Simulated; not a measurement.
# How long does r²SCAN take for Eu2GaAl3?

The system is a crystal of composition Eu2GaAl3. A relaxation of cell and atoms at the r²SCAN level (6 atoms, 9×9×9 k mesh) needed 87 s, on 8 threads of an Intel Xeon Platinum 8488C (Sapphire Rapids). Every run below took under five minutes.

Starting cell: 6 atoms, space group R-3m, edges of 5.745 Å, angles of 59.3°, 22.01 Å³ per atom. Relaxations of cell and atoms, computed with an electronic-structure code. Further output: populations. Settings: a 9×9×9 k mesh; spin-polarised.

| Method | Basis | Relaxed volume (Å³/atom) | Gap (eV) | Net moment (μB) | Wall time | Hardware | Notes |
| --- | --- | --- | --- | --- | --- | --- | --- |
| PBE | PAW, 420 eV | 21.59 | none | 13.95 | 12 s | 8 threads, AMD EPYC 9R45 (Zen 5) |  |
| PBEsol | PAW, 420 eV | 20.65 | none | 13.89 | 52 s | 8 threads, Arm Neoverse V2 | also fields on a grid |
| r²SCAN | PAW, 500 eV | 21.40 | none | 14.17 | 87 s | 8 threads, Intel Xeon Platinum 8488C (Sapphire Rapids) | also fields on a grid |

No ratio to PBE is drawn for r²SCAN, since the runs differ in hardware and settings.

The r²SCAN run was launched with `dft run input.yaml --threads 8 --pin off --max-ram 14336MiB --backend cpu --events-out ev --progress --plain --runs-dir out`.

Each time is the wall time of a single run on a host shared with other jobs, which makes it rough. The program was a development build of December 2026, and later builds may differ in speed. Some runs may not have reached the lowest state. The results hold for the settings shown, and need not be converged.
